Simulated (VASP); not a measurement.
# NaLaS2 at 2 levels of theory: results, times and hardware

The system is a crystal of composition NaLaS2. A run at the PBE0 level (4 atoms, 4×4×4 k mesh) finished in 50 min in VASP, with 2 MPI ranks on an Intel Xeon Platinum 8259CL (Cascade Lake).

Cell: 4 atoms, space group P-4m2, edges of 5.009, 5.009 and 3.953 Å, angles of 90°, 24.79 Å³ per atom. Single points with forces and stress, run with VASP 6.6.1. Settings: plane waves to 520 eV with PAW (La, Na_pv, S); no spin polarisation.

| Method | k mesh | Gap (eV) | Pressure (GPa) | Largest force (eV/Å) | Wall time | Hardware |
| --- | --- | --- | --- | --- | --- | --- |
| PBEsol | 6×6×8 | 1.99 | 0.0 | 0.007 | 1.9 min | 1 MPI rank, Intel Xeon Platinum 8488C (Sapphire Rapids) |
| PBE0 | 4×4×4 | 3.59 | 1.5 | 0.043 | 50 min | 2 MPI ranks, Intel Xeon Platinum 8259CL (Cascade Lake) |

No ratio is drawn from the two times, since the runs differ in hardware and settings. The time of PBE0 includes a first step with PBE, which took 29 s.

Each step of the PBE0 run was launched with `mpirun -np 2 vasp_std > vasp.out`.

Each time is the wall time of a single run on a shared host, where other jobs can slow it. Gaps are read on the k mesh, which can miss the band edges. Results belong to these settings; their convergence is not shown here.
